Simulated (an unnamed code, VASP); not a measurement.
PbO2: results and run times by method

The system is a crystal of composition PbO2. A run at the HSE06 level (6 atoms, 4×4×4 k mesh) took 39 s in the unnamed code, on 4 threads of an Intel Xeon 6975P-C (Granite Rapids).

Cell: 6 atoms, space group P4_2/mnm, edges of 4.984, 4.984 and 3.408 Å, angles of 90°, 14.11 Å³ per atom. Single points with forces and stress, run with the unnamed code. Settings: no spin polarisation.

Method  Basis        k mesh  Gap (eV)  Pressure (GPa)  Largest force (eV/Å)  Wall time  Hardware                                            Notes
PBE     PAW, 420 eV  6×6×8   none      6.3             0.021                 2.2 s      4 threads, Intel Xeon 6975P-C (Granite Rapids)      also bands on a path
r²SCAN  PAW, 500 eV  6×6×8   0.10      −0.1            0.010                 3.8 s      4 threads, Intel Xeon 6975P-C (Granite Rapids)      also bands on a path
HSE06   PAW, 420 eV  4×4×4   none      −2.9            0.062                 39 s       4 threads, Intel Xeon 6975P-C (Granite Rapids)      also bands on a path
HSE06   PAW, 420 eV  4×4×4   none      −2.9            0.062                 83 s       1 × NVIDIA H100 + 2 threads, AMD EPYC 7R13 (Zen 3)  also bands on a path
PBE0    PAW, 420 eV  4×4×4   0.60      −3.5            0.090                 28 s       4 threads, Intel Xeon 6975P-C (Granite Rapids)

No ratio to PBE is drawn for the higher levels, since the runs differ in hardware or settings.

Starting cell: 6 atoms, space group P4_2/mnm, edges of 4.995, 4.995 and 3.409 Å, angles of 90°, 14.18 Å³ per atom. Relaxations of cell and atoms, computed with VASP 6.6.1. Settings: plane waves to 600 eV with PAW (O, Pb_d); no spin polarisation.

Method       k mesh  Relaxed volume (Å³/atom)  Gap (eV)
RPBE-D3(BJ)  6×6×8   13.66                     0.10
r²SCAN       5×5×6   14.17                     0.15

The HSE06 (CPU) run was launched with:
    dft run input.yaml --threads 4 --pin off --max-ram 7372MiB --backend cpu --events-out ev --progress --plain --runs-dir out

Times are wall-clock times, each measured once on a host shared with other jobs, which makes it rough. Other jobs may have used the GPU too. The times of the unnamed code are those of a development build of December 2026. Gaps are read on the k mesh, which can miss the band edges. The 4×4×4 mesh is coarse, and a denser one would cost more. The results hold for the settings shown, and need not be converged.
